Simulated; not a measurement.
# How long does r²SCAN take for YCrO3?

The system is a crystal of composition YCrO3. A run at the r²SCAN level (10 atoms, 6×6×2 k mesh) needed 14 s, on 1 thread of an Arm Neoverse V2. Every run below took under ten minutes.

Starting cell: 10 atoms, space group P6_3/mmc, edges of 3.479, 3.479 and 11.886 Å, angles of 90°, 90° and 120°, 12.46 Å³ per atom. Relaxation of cell and atoms, computed with an electronic-structure code. Further output: populations. Settings: plane waves to 420 eV with PAW; a 12×12×4 k mesh; spin-polarised. PBE took 8.5 min on 1 thread of an Arm Neoverse V1. Result: relaxed volume 12.65 Å³/atom, no gap, net moment 6.00 μB.

Another cell: 10 atoms, space group P6_3/mmc, edges of 3.608, 3.608 and 10.314 Å, angles of 90°, 90° and 60°, 11.63 Å³ per atom. Single point with forces and stress, run with an electronic-structure code. Settings: plane waves to 500 eV with PAW; a 6×6×2 k mesh; no spin polarisation. r²SCAN took 14 s on 1 thread of an Arm Neoverse V2. Result: no gap, pressure 9.4 GPa, largest force 0.319 eV/Å.

The r²SCAN run was launched with `dft run input.yaml --threads 1 --pin off --max-ram 2560MiB --backend cpu --events-out ev --progress --plain --runs-dir out`.

Each time is the wall time of a single run on a shared host, where other jobs can slow it. The times of the program are those of a development build of December 2026. With spin, its times can include a search for a lower state. The results hold for the settings shown, and need not be converged.
